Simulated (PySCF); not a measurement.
# What BP86 and G₀W₀@PBE cost for C3H6P2

C3H6P2 (SMILES C=CC=PP) has 11 atoms, and is taken here as neutral and with spin multiplicity 1. A run at the G₀W₀@PBE/6-311+G** level (162 basis functions) needed 91 s in PySCF, on 1 thread of an Arm Neoverse V1. Every run below took under five minutes.

Neighbour distances include: P–P 2.17 Å, C–P 1.69 Å, C–C 1.33 to 1.43 Å, P–H 1.39 to 1.40 Å. NMR calculations, computed with PySCF 2.14.0 (with in-house routines). Settings: pcSseg-1 (129 functions); density fitting. Hardware for each run: 1 thread of an Arm Neoverse V2.
- BP86 (also field gradients and a triplet excitation): 9.4 s; mean C shielding 28.7 ppm, mean H shielding 26.10 ppm, HOMO–LUMO gap 2.68 eV
- B3LYP: 6.7 s; mean C shielding 24.5 ppm, mean H shielding 26.31 ppm, HOMO–LUMO gap 4.01 eV
- PBE0: 6.9 s; mean C shielding 29.9 ppm, mean H shielding 26.07 ppm, HOMO–LUMO gap 4.35 eV

No ratio to BP86 is drawn for B3LYP or PBE0, since the runs differ in settings.

Another geometry was used too. Neighbour distances include: P–P 2.20 Å, C–P 1.69 Å, C–C 1.34 to 1.43 Å, P–H 1.39 Å. Single point, computed with PySCF 2.14.0. Settings: 6-311+G** (162 functions). G₀W₀@PBE took 91 s on 1 thread of an Arm Neoverse V1. Result: HOMO–LUMO gap 7.43 eV.

The GW gap is that between quasiparticle levels.

The G₀W₀@PBE/6-311+G** run was launched with `OMP_NUM_THREADS=1 python input.py`.

Times are wall-clock times, each measured once on a shared host, where other jobs can slow it. Results belong to these settings; their convergence is not shown here.
